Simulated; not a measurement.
# Timings for MgAl47N48: PBEsol and HSE06

The system is a supercell of composition MgAl47N48 with a charge of +1 per cell. A run at the HSE06 level (96 atoms, 1×1×1 shifted k mesh) finished in 51 s, on one NVIDIA GB300 GPU and 8 threads of an Arm Neoverse V2. Every run below took under a minute.

Cell: 96 atoms, edges of 9.341, 10.787 and 9.967 Å, angles of 90°, 10.46 Å³ per atom. Single point with forces, populations and analysis of states, computed with an electronic-structure code. Settings: plane waves to 420 eV with PAW; a 1×1×1 shifted k mesh; spin-polarised; symmetry off. HSE06 took 51 s on one NVIDIA GB300 GPU and 8 threads of an Arm Neoverse V2. Result: gap 0.50 eV, largest force 0.768 eV/Å, net moment 2.00 μB.

At one k point in this cell, the results of HSE06 may be off. The forces show that the atoms are well away from equilibrium.

Starting cell: 96 atoms, edges of 9.341, 10.787 and 9.967 Å, angles of 90°, 10.46 Å³ per atom. Its atoms' positions may differ from those above. Relaxation of the atoms, run with an electronic-structure code. Further output: populations. Settings: plane waves to 420 eV with PAW; a 1×1×1 shifted k mesh; spin-polarised; symmetry off. PBEsol took 14 s on one NVIDIA GB300 GPU and 8 threads of an Arm Neoverse V2. Result: gap 0.09 eV, net moment 1.99 μB.

The HSE06 run was launched with `dft run in.yaml --threads 8 --pin off --max-ram 118750MiB --runs-dir r --events-out ev --progress --plain --backend cuda --devices 0,`.

Times are wall-clock times, each measured once on a shared host, where other jobs can slow it. Other jobs may have used the GPU too. The times of the program are those of a development build of December 2026. With spin, its times can include a search for a lower state. Gaps lie between the cell's highest filled and lowest empty level on the k mesh. Results belong to these settings; their convergence is not shown here.
